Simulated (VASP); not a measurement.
# How long does r²SCAN take for NaBa2RuO6?

The system is a crystal of composition NaBa2RuO6. A run at the r²SCAN level (10 atoms, 7×7×7 k mesh) finished in 12 min in VASP, with 1 MPI rank on an Intel Xeon.

Cell: 10 atoms, space group Fm-3m, edges of 5.931 Å, angles of 60°, 14.76 Å³ per atom. Single point with forces, stress and fields on a grid, computed with VASP 6.6.1. Settings: plane waves to 600 eV with PAW (Ba_sv, Na_pv, O, Ru_pv); a 7×7×7 k mesh; no spin polarisation. PBE took 2.4 min with 1 MPI rank on an Intel Xeon Platinum 8375C (Ice Lake). Result: no gap, pressure 0.7 GPa, largest force 0.588 eV/Å.

The forces show that the atoms are well away from equilibrium.

Another cell: 10 atoms, space group Fm-3m, edges of 5.838 Å, angles of 60°, 14.07 Å³ per atom. Single point with forces and stress, computed with VASP 6.6.1. Settings: plane waves to 660 eV with PAW (Ba_sv, Na_pv, O, Ru_pv); a 7×7×7 k mesh; no spin polarisation. r²SCAN took 12 min with 1 MPI rank on an Intel Xeon. Result: no gap, pressure 2.1 GPa, largest force 0.619 eV/Å.

The forces show that the atoms are well away from equilibrium. The time of r²SCAN includes a first step with PBE, which took 3.5 min.

Each step of the r²SCAN run was launched with `mpirun -np 1 vasp_std > vasp.out`.

Times are wall-clock times, each measured once on a shared host, where other jobs can slow it. Results belong to these settings; their convergence is not shown here.
